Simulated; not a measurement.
Hg5Cd5Te10: results and run times by method

The system is an interface cell of composition Hg5Cd5Te10. A run at the HSE06 level (20 atoms, 4×4×1 k mesh) needed 55 s, on one NVIDIA H100 GPU and 4 threads of an AMD EPYC 7R13 (Zen 3). Every run below took under a minute.

Cell: 20 atoms, edges of 4.589, 4.589 and 32.573 Å, angles of 90°. Single point with forces, populations and analysis of states, run with an electronic-structure code. Settings: plane waves to 420 eV with PAW; a 4×4×1 k mesh; no spin polarisation. HSE06 took 55 s on one NVIDIA H100 GPU and 4 threads of an AMD EPYC 7R13 (Zen 3). Result: gap 0.57 eV, largest force 0.023 eV/Å.

Another structure of this composition, at the start: 20 atoms, edges of 4.589, 4.589 and 32.538 Å, angles of 90°. Relaxation of the atoms and part of the cell, run with an electronic-structure code. Further output: populations. Settings: plane waves to 420 eV with PAW; a 6×6×1 k mesh; no spin polarisation. PBEsol took 15 s on one NVIDIA H100 GPU and 4 threads of an AMD EPYC 7R13 (Zen 3). Result: no gap.

The HSE06 run was launched with:
    dft run in.yaml --threads 4 --pin off --max-ram 42750MiB --runs-dir r --events-out ev --progress --plain --backend cuda --devices 0, --max-vram 37GiB

Each time is the wall time of a single run on a shared host, where other jobs can slow it. Other jobs may have used the GPU too. The times of the program are those of a development build of December 2026. Gaps lie between the cell's highest filled and lowest empty level on the k mesh. The results hold for the settings shown, and need not be converged.
